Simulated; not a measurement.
# C5H15N3W at 7 levels of theory: results, times and hardware

C5H15N3W has 24 atoms, and is taken here as neutral and with spin multiplicity 1. A run at the RPA@PBE/def2-TZVP level (378 basis functions) finished in 37 s, on 4 threads of an Arm Neoverse V1, building on an earlier run. Every run below took under a minute.

Neighbour distances include: W–N 1.98 Å, W–C 1.76 Å, C–C 1.49 to 1.55 Å, N–H 1.02 to 1.03 Å. Single points, computed with an electronic-structure code. Settings: def2-TZVP (378 functions); no search from other starts; core potential; started from an earlier run. Each one ran with 4 threads of an Arm Neoverse V1.

| Method | Energy (hartree) | Correlation energy (hartree) | HOMO–LUMO gap (eV) | Dipole (D) | Wall time | Notes |
| --- | --- | --- | --- | --- | --- | --- |
| PBE-D4 | −430.72573 | – | 4.10 | – | 8.5 s |  |
| revPBE-D4 | −431.16258 | – | 4.17 | – | 9.0 s |  |
| r²SCAN-D4 | −430.96113 | – | 4.54 | – | 17 s |  |
| PBE0-D4 | −430.69689 | – | 5.95 | 1.82 | 23 s | also forces |
| r²SCAN0-D4 | −430.84814 | – | 6.25 | – | 24 s |  |
| MP2 | −429.91573 | −1.94512 | – | – | 26 s | 8 frozen orbitals |
| RPA@PBE | −430.83568 | −2.97485 | – | – | 37 s | 8 frozen orbitals |

No ratio to PBE-D4 is drawn for the higher levels, because of different settings or a start from an earlier run.

The RPA@PBE run was launched with `dft run in.yaml --threads 4 --pin off --events-out ev --progress --plain --max-ram 6963MiB`.

Times are wall-clock times, each measured once on a host shared with other jobs, which makes it rough. The times of the program are those of a development build of December 2026. Results belong to these settings; their convergence is not shown here.
